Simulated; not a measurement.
# LiTiAlO4 at 4 levels of theory: results, times and hardware

The system is a crystal of composition LiTiAlO4. A run at the HSE06 level (14 atoms, 4×4×4 k mesh) finished in 77 s, on one NVIDIA H100 GPU and 2 threads of an AMD EPYC 7R13 (Zen 3). Every run below took under five minutes.

Cell: 14 atoms, space group Imma, edges of 5.781 Å, angles of 121.1°, 118.9° and 90°, 9.75 Å³ per atom. Single points with forces, stress and bands on a path, computed with an electronic-structure code. Settings: no spin polarisation. Each one ran with one NVIDIA H100 GPU and 2 threads of an AMD EPYC 7R13 (Zen 3).

| Method | Basis | k mesh | Gap (eV) | Pressure (GPa) | Largest force (eV/Å) | Wall time | Notes |
| --- | --- | --- | --- | --- | --- | --- | --- |
| PBE | PAW, 420 eV | 6×6×6 | 2.70 | 5.1 | 0.289 | 4.5 s |  |
| r²SCAN | PAW, 500 eV | 6×6×6 | 3.10 | 0.0 | 0.002 | 4.5 s | also fields on a grid |
| HSE06 | PAW, 420 eV | 4×4×4 | 4.34 | −1.5 | 0.267 | 77 s | also fields on a grid |
| PBE0 | PAW, 420 eV | 4×4×4 | 5.10 | −1.5 | 0.272 | 65 s |  |

No ratio to PBE is drawn for r²SCAN, HSE06 or PBE0, since the runs differ in settings.

Starting cell: 14 atoms, space group Imma, edges of 5.835 Å, angles of 121°, 119.1° and 89.9°, 10.02 Å³ per atom. Relaxation of cell and atoms, run with an electronic-structure code. Settings: plane waves to 500 eV with PAW; a 6×6×6 k mesh; no spin polarisation. r²SCAN took 12 s on one NVIDIA H100 GPU and 2 threads of an AMD EPYC 7R13 (Zen 3). Result: relaxed volume 9.75 Å³/atom, gap 3.10 eV.

Each time is the wall time of a single run on a shared host, where other jobs can slow it. Other jobs may have used the GPU too. The times of the program are those of a development build of December 2026. Gaps are read on the k mesh, which can miss the band edges. The results hold for the settings shown, and need not be converged.
